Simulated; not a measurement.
# Ge2SiH8S: results and run times by method

Ge2SiH8S (SMILES S[SiH2][GeH2][GeH3]) has 12 atoms, and is taken here as neutral and with spin multiplicity 1. A run at the CCSD(T)/def2-SVP level (140 basis functions) needed 30 s, on 2 threads of an Intel Xeon Platinum 8259CL (Cascade Lake). Every run below took under a minute.

Neighbour distances include: Ge–Ge 2.45 Å, Ge–Si 2.40 Å, Si–S 2.17 Å, Ge–H 1.54 to 1.55 Å. Single points, computed with an electronic-structure code. Hardware for each run: 2 threads of an Intel Xeon Platinum 8259CL (Cascade Lake).
- MP2 (def2-TZVPP, 292 functions; 28 frozen orbitals): 16 s; energy −4842.74406 hartree, correlation energy −0.83126 hartree
- CCSD(T) (def2-SVP, 140 functions; 28 frozen orbitals): 30 s; energy −4841.91846 hartree, correlation energy −0.77801 hartree

No cost ratio is given, since the runs differ in settings.

Another geometry was used too. Neighbour distances include: Ge–Ge 2.39 Å, Ge–Si 2.35 Å, Si–S 2.15 Å, Ge–H 1.50 to 1.51 Å. Single point, run with an electronic-structure code. Settings: def2-SVP (140 functions); no search from other starts. r²SCAN-D4 took 3.9 s on 2 threads of an Intel Xeon Platinum 8259CL (Cascade Lake). Result: energy −4845.72232 hartree, HOMO–LUMO gap 5.14 eV.

The CCSD(T)/def2-SVP run was launched with `dft run input.yaml --threads 2 --pin off --max-ram 5220MiB --events-out events.jsonl --progress --plain --runs-dir runs`.

Times are wall-clock times, each measured once on a host shared with other jobs, which makes it rough. The program was a development build of December 2026, and later builds may differ in speed. Unless noted, its times include a search for a lower state from other starts. Results belong to these settings; their convergence is not shown here.
